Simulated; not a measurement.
# CH5BFO: results and run times by method

CH5BFO (SMILES CB([OH2+])F) has 9 atoms, and is taken here with a charge of +1 and with spin multiplicity 3, which need not be its ground state. A run at the PBE0/def2-TZVPD level (199 basis functions) finished in 21 s, on 2 threads of an Intel Xeon at 2.5 GHz (Skylake/Cascade Lake). Every run below took under a minute.

Neighbour distances include: B–F 1.29 Å, B–O 1.49 Å, B–C 1.52 Å, O–H 0.98 Å. Single point, run with an electronic-structure code. Settings: def2-TZVPD (199 functions); unrestricted. PBE0 took 21 s on 2 threads of an Intel Xeon at 2.5 GHz (Skylake/Cascade Lake). Result: energy −240.39536 hartree.

Another geometry was used too. Neighbour distances include: B–F 1.29 Å, B–O 1.44 Å, B–C 1.54 Å, O–H 0.97 to 0.98 Å. Single point, run with an electronic-structure code. Settings: def2-SVP (81 functions); unrestricted; no search from other starts. r²SCAN-D4 took 3.3 s on 2 threads of an Intel Xeon at 2.5 GHz (Skylake/Cascade Lake). Result: energy −240.25183 hartree.

The PBE0/def2-TZVPD run was launched with `dft run input.yaml --threads 2 --pin off --max-ram 4350MiB --events-out events.jsonl --progress --plain --runs-dir runs`.

Times are wall-clock times, each measured once on a host shared with other jobs, which makes it rough. The program was a development build of December 2026, and later builds may differ in speed. Unless noted, its times include a search for a lower state from other starts. The results hold for the settings shown, and need not be converged.
